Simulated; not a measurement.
# Mg29Zn7O36: results and run times by method

The system is a periodic cell of composition Mg29Zn7O36. A run at the HSE06 level (216 atoms, 1×1×1 k mesh) took 2.2 min, on one NVIDIA GB300 GPU and 32 threads of an Arm Neoverse V2.

Cell: 216 atoms, space group P1, edges of 12.673 Å, angles of 90°, 9.42 Å³ per atom. Single points with forces, populations and analysis of states, computed with an electronic-structure code. Settings: a 1×1×1 k mesh; no spin polarisation. Each run used one NVIDIA GB300 GPU and 32 threads of an Arm Neoverse V2.

| Method | Basis | Gap (eV) | Largest force (eV/Å) | Wall time |
| --- | --- | --- | --- | --- |
| PBE | PAW, 420 eV | 3.41 | 0.164 | 7.4 s |
| r²SCAN | PAW, 500 eV | 4.16 | 0.057 | 10 s |
| HSE06 | PAW, 420 eV | 5.24 | 0.076 | 2.2 min |

No ratio to PBE is drawn for r²SCAN or HSE06, because of different settings or a GPU on a shared host. The gap is 1.83 eV wider with HSE06 than with PBE.

The HSE06 run was launched with `dft run in.yaml --threads 32 --pin off --max-ram 171000MiB --runs-dir r --events-out ev --progress --plain --backend cuda --devices 0,`.

Each time is the wall time of a single run on a host shared with other jobs, which makes it rough. Other jobs may have used the GPU too. The times of the program are those of a development build of December 2026. Gaps are read on the k mesh, which can miss the band edges. Results belong to these settings; their convergence is not shown here.
